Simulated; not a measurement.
NHSOF at 2 levels of theory: results, times and hardware

NHSOF (SMILES F.O=[N+]=S) has 5 atoms, and is taken here with a charge of +1 and with spin multiplicity 1. A run at the r²SCAN-D4/def2-SVP level (65 basis functions) needed 1.3 s, on 1 thread of an Arm Neoverse V1. Every run below took under ten seconds.

Neighbour distances: N–S 1.45 Å, N–O 1.14 Å, F–H 0.94 Å. No bond of normal length joins HF and NSO, which come within 2.40 Å. Single points, run with an electronic-structure code. Each run used 1 thread of an Arm Neoverse V1.

Method     Basis                    Energy (hartree)  Wall time  Notes
r²SCAN-D4  def2-SVP (65 functions)  −627.78146        1.3 s      no search from other starts
HF         STO-3G (25 functions)    −618.97517        0.12 s

No ratio is drawn from the two times, since the runs differ in settings.

The r²SCAN-D4/def2-SVP run was launched with:
    dft run input.yaml --threads 1 --pin off --max-ram 2610MiB --events-out events.jsonl --progress --plain --runs-dir runs

Times are wall-clock times, each measured once on a shared host, where other jobs can slow it. The program was a development build of December 2026, and later builds may differ in speed. Unless noted, its times include a search for a lower state from other starts. Results belong to these settings; their convergence is not shown here.
